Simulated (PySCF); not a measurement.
# How long does PBE0 take for C5H12O2?

C5H12O2 (SMILES CC(C)OCCO) has 19 atoms, and is taken here as neutral and with spin multiplicity 1. An NMR calculation at the PBE0/pcSseg-1 level (179 basis functions) finished in 33 s in PySCF, on 1 thread of an Intel Xeon Platinum 8488C (Sapphire Rapids). Every run below took under a minute.

Neighbour distances: C–O 1.40 to 1.42 Å, C–C 1.53 Å, O–H 0.97 Å, C–H 1.09 to 1.10 Å. NMR calculations with field gradients, computed with PySCF 2.14.0 (with in-house routines). Settings: density fitting. Each one ran with 1 thread of an Intel Xeon Platinum 8488C (Sapphire Rapids).

| Method | Basis | Mean C shielding (ppm) | Mean H shielding (ppm) | HOMO–LUMO gap (eV) | Wall time | Notes |
| --- | --- | --- | --- | --- | --- | --- |
| BP86 | 6-31G* (122 functions) | 141.7 | 29.94 | 7.33 | 19 s | continuum solvent, tetrahydrofuran |
| PBE0 | pcSseg-1 (179 functions) | 133.8 | 29.43 | 8.93 | 33 s | also fields on a grid |

No ratio is drawn from the two times, since the runs differ in settings.

Times are wall-clock times, each measured once on a host shared with other jobs, which makes it rough. Results belong to these settings; their convergence is not shown here.
